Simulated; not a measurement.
# How long does CCSD(T) take for CH4OSi2?

CH4OSi2 has 8 atoms, and is taken here as neutral and with spin multiplicity 1. A run at the CCSD(T)/def2-TZVPP level (202 basis functions) needed 17 s, on 2 threads of an AMD EPYC 9R45 (Zen 5). Every run below took under a minute.

Neighbour distances include: Si–Si 2.54 Å, Si–O 1.68 to 1.69 Å, Si–C 1.86 to 1.95 Å, Si–H 1.49 Å. Single points, run with an electronic-structure code. Settings: def2-TZVPP (202 functions). Hardware for each run: 2 threads of an AMD EPYC 9R45 (Zen 5).

| Method | Energy (hartree) | Correlation energy (hartree) | HOMO–LUMO gap (eV) | Wall time | Notes |
| --- | --- | --- | --- | --- | --- |
| PBE-D4 | −694.39836 | – | – | 0.85 s |  |
| r²SCAN-D4 | −694.71141 | – | – | 1.5 s |  |
| B3LYP-D4 | −694.88085 | – | – | 1.1 s |  |
| PBE0-D4 | −694.45723 | – | 4.43 | 1.2 s |  |
| ωB97M-V | −694.75079 | – | – | 3.1 s |  |
| CCSD(T) | −693.71892 | −0.68365 | – | 17 s | 12 frozen orbitals |

On like hardware and at like settings, ωB97M-V took about 2.1 times as long as r²SCAN-D4, and CCSD(T) about 11 times.

The CCSD(T) run was launched with `dft run in.yaml --threads 2 --pin off --events-out ev --progress --plain --max-ram 4352MiB`.

Times are wall-clock times, each measured once on a host shared with other jobs, which makes it rough. The program was a development build of December 2026, and later builds may differ in speed. Unless noted, its times include a search for a lower state from other starts. Results belong to these settings; their convergence is not shown here.
